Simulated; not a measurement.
# Timings for CHS2Si: HF and r²SCAN

CHS2Si (SMILES [SiH]#SC#[S+]) has 5 atoms, and is taken here with a charge of +1 and with spin multiplicity 1. A run at the r²SCAN-D4/def2-SVP level (73 basis functions) took 3.6 s, on 1 thread of an Intel Xeon at 2.5 GHz (Skylake/Cascade Lake). Every run below took under ten seconds.

Neighbour distances: Si–S 2.41 Å, C–S 1.53 to 1.59 Å, Si–H 1.48 Å. Single points, run with an electronic-structure code. Each one ran with 1 thread of an Intel Xeon at 2.5 GHz (Skylake/Cascade Lake).
- r²SCAN-D4 (def2-SVP, 73 functions; no search from other starts): 3.6 s; energy −1123.76818 hartree
- HF (STO-3G, 33 functions): 0.69 s; energy −1109.71070 hartree

No cost ratio is given, since the runs differ in settings.

The r²SCAN-D4/def2-SVP run was launched with `dft run input.yaml --threads 1 --pin off --max-ram 2610MiB --events-out events.jsonl --progress --plain --runs-dir runs`.

Times are wall-clock times, each measured once on a host shared with other jobs, which makes it rough. The times of the program are those of a development build of December 2026. Unless noted, its times include a search for a lower state from other starts. Results belong to these settings; their convergence is not shown here.
